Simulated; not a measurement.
Timings for ScSiH3OCl2: r²SCAN, B2PLYP and more

ScSiH3OCl2 has 8 atoms, and is taken here as neutral and with spin multiplicity 3, which need not be its ground state. A run at the B2PLYP/aug-pcseg-2 level (346 basis functions) needed 4.0 min, on 4 threads of an Arm Neoverse V1. Every run below took under five minutes.

Neighbour distances include: Sc–Cl 2.29 Å, Sc–Si 3.49 Å, Sc–O 1.85 Å, Si–O 1.64 Å. Single points with forces, run with an electronic-structure code. Settings: unrestricted. Hardware for each run: 4 threads of an Arm Neoverse V1.

Method  Basis                        Energy (hartree)  Dipole (D)  Wall time  Notes
B97     6-31G (81 functions)         −2047.27232       4.17        92 s
B2PLYP  aug-pcseg-2 (346 functions)  −2047.24709       –           4.0 min    21 frozen orbitals

No cost ratio is given, since the runs differ in settings.

Another geometry was used too. Neighbour distances include: Sc–Cl 2.28 to 2.30 Å, Sc–Si 3.47 Å, Sc–O 1.97 Å, Si–O 1.57 Å. Single point, run with an electronic-structure code. Settings: def2-SVP (114 functions); unrestricted; no search from other starts. r²SCAN-D4 took 3.3 s on 2 threads of an Intel Xeon 6975P-C (Granite Rapids). Result: energy −2047.06199 hartree.

The B2PLYP/aug-pcseg-2 run was launched with:
    dft run in.yaml --threads 4 --pin off --events-out ev --progress --plain --max-ram 10444MiB

Each time is the wall time of a single run on a host shared with other jobs, which makes it rough. The times of the program are those of a development build of December 2026. Unless noted, its times include a search for a lower state from other starts. Results belong to these settings; their convergence is not shown here.
